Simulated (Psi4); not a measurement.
# VO2 at 6 levels of theory: results, times and hardware

VO2 has 3 atoms, and is taken here with a charge of −1 and with spin multiplicity 1. A run at the CCSD/def2-SVPD level (80 basis functions) took 27 s in Psi4, on 1 thread of an Intel Xeon at 2.8 GHz (Skylake/Cascade Lake). Every run below took under a minute.

Neighbour distances: V–O 1.53 Å. Single points, run with Psi4 1.11.

| Method | Basis | Energy (hartree) | Correlation energy (hartree) | HOMO–LUMO gap (eV) | Wall time | Hardware | Notes |
| --- | --- | --- | --- | --- | --- | --- | --- |
| HF | def2-SVPD (80 functions) | −1092.25400 | – | 7.00 | 5.7 s | 1 thread, Intel Xeon at 2.8 GHz (Skylake/Cascade Lake) | also forces |
| B3LYP | 6-31G* (69 functions) | −1094.42334 | – | 2.14 | 9.3 s | 1 thread, Intel Xeon Platinum 8488C (Sapphire Rapids) | Cartesian functions |
| HSE06 | def2-SVPD (80 functions) | −1093.92412 | – | 1.60 | 26 s | 1 thread, Intel Xeon Platinum 8488C (Sapphire Rapids) |  |
| DSD-PBEP86 | def2-SVPD (80 functions) | −1093.52582 | – | – | 10 s | 1 thread, Intel Xeon Platinum 8488C (Sapphire Rapids) | 7 frozen orbitals; density fitting for correlation |
| MP2 | def2-SVPD (80 functions) | −1093.12357 | −0.86958 | – | 3.9 s | 1 thread, Intel Xeon at 2.8 GHz (Skylake/Cascade Lake) | 7 frozen orbitals |
| CCSD | def2-SVPD (80 functions) | −1093.06541 | −0.81141 | – | 27 s | 1 thread, Intel Xeon at 2.8 GHz (Skylake/Cascade Lake) | 7 frozen orbitals |

With matching settings and hardware, CCSD/def2-SVPD took about 6.9 times as long as MP2/def2-SVPD. The highest filled level lies above zero in at least one run, where the extra charge is then held only by the finite basis. MP2/def2-SVPD gives 107 % of the correlation energy of CCSD/def2-SVPD. The T1 diagnostic reaches 0.051, so coupled cluster is less dependable here than usual.

The CCSD/def2-SVPD run was launched with `psi4 --qcschema input.json -n 1 --memory 1600MB`.

Each time is the wall time of a single run on a host shared with other jobs, which makes it rough. The results hold for the settings shown, and need not be converged.
